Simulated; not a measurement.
# The cost of calculations on MgB2NH2Cl

MgB2NH2Cl has 7 atoms, and is taken here as neutral and with spin multiplicity 1. A run at the r²SCAN-D4/def2-SVP level (88 basis functions) needed 7.8 s, on 1 thread of an AMD EPYC (Zen 3). Every run below took under ten seconds.

Neighbour distances include: Mg–Cl 2.59 Å, B–Cl 1.78 Å, Mg–N 2.60 Å, Mg–B 2.08 Å. Single points, run with an electronic-structure code. Hardware for each run: 1 thread of an AMD EPYC (Zen 3).

| Method | Basis | Energy (hartree) | Wall time | Notes |
| --- | --- | --- | --- | --- |
| r²SCAN-D4 | def2-SVP (88 functions) | −765.55608 | 7.8 s | no search from other starts |
| HF | STO-3G (35 functions) | −755.38869 | 1.4 s |  |

No cost ratio is given, since the runs differ in settings.

The r²SCAN-D4/def2-SVP run was launched with `dft run input.yaml --threads 1 --pin off --max-ram 2610MiB --events-out events.jsonl --progress --plain --runs-dir runs`.

Times are wall-clock times, each measured once on a shared host, where other jobs can slow it. The times of the program are those of a development build of December 2026. Unless noted, its times include a search for a lower state from other starts. Results belong to these settings; their convergence is not shown here.
